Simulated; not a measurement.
# Timings for C3H9ClO3Sn: PBE, CCSD(T) and more

C3H9ClO3Sn has 17 atoms, and is taken here as neutral and with spin multiplicity 1. A run at the CCSD(T)/def2-SVP level (173 basis functions) took 2.7 min, on 4 threads of an Intel Xeon at 2.5 GHz, building on an earlier run. Every run below took under five minutes.

Neighbour distances: Sn–Cl 2.35 Å, Sn–O 1.96 Å, C–O 1.41 Å, C–H 1.10 to 1.11 Å. Single points, computed with an electronic-structure code. Settings: no search from other starts. Hardware for each run: 4 threads of an Intel Xeon at 2.5 GHz.

| Method | Basis | Energy (hartree) | Correlation energy (hartree) | HOMO–LUMO gap (eV) | Wall time | Notes |
| --- | --- | --- | --- | --- | --- | --- |
| PBE-D4 | def2-TZVP (327 functions) | −1019.54225 | – | 3.57 | 8.1 s | core potential; started from an earlier run |
| r²SCAN-D4 | def2-TZVP (327 functions) | −1019.99336 | – | 4.11 | 15 s | core potential; started from an earlier run |
| HF | STO-3G (75 functions) | −6756.98727 | – | 15.71 | 1.7 s |  |
| CAM-B3LYP-D4 | def2-TZVP (327 functions) | −1019.99305 | – | 8.62 | 20 s | core potential; started from an earlier run |
| PBE0-D4 | def2-TZVP (327 functions) | −1019.59757 | – | 6.13 | 16 s | core potential; started from an earlier run |
| ωB97X-V | def2-TZVP (327 functions) | −1019.92754 | – | 10.80 | 33 s | core potential; started from an earlier run |
| MP2 | def2-TZVP (327 functions) | −1018.20977 | −1.71666 | – | 22 s | 15 frozen orbitals; core potential; started from an earlier run |
| RPA@PBE | def2-TZVP (327 functions) | −1019.05212 | −2.67482 | – | 25 s | 15 frozen orbitals; core potential; started from an earlier run |
| CCSD(T) | def2-SVP (173 functions) | −1017.23640 | −1.32965 | – | 2.7 min | 15 frozen orbitals; core potential; started from an earlier run |

No ratio to PBE-D4/def2-TZVP is drawn for the higher levels, because of different settings or a start from an earlier run.

Neighbour distances: Sn–Cl 2.35 Å, Sn–O 1.96 Å, C–O 1.41 Å, C–H 1.10 to 1.11 Å. Single points, run with an electronic-structure code. Settings: def2-TZVPP; core potential. Each one ran with 8 threads of an Arm Neoverse V1.

| Method | Energy (hartree) | Dipole (D) | Wall time | Notes |
| --- | --- | --- | --- | --- |
| PBE-D4 | −1019.54554 | 0.25 | 4.4 s | also forces |
| B2PLYP | −1019.53035 | – | 14 s |  |

No cost ratio is given, since the runs differ in settings.

The CCSD(T)/def2-SVP run was launched with `dft run in.yaml --threads 4 --pin off --events-out ev --progress --plain --max-ram 4787MiB`.

Each time is the wall time of a single run on a host shared with other jobs, which makes it rough. The program was a development build of December 2026, and later builds may differ in speed. Unless noted, its times include a search for a lower state from other starts. The results hold for the settings shown, and need not be converged.
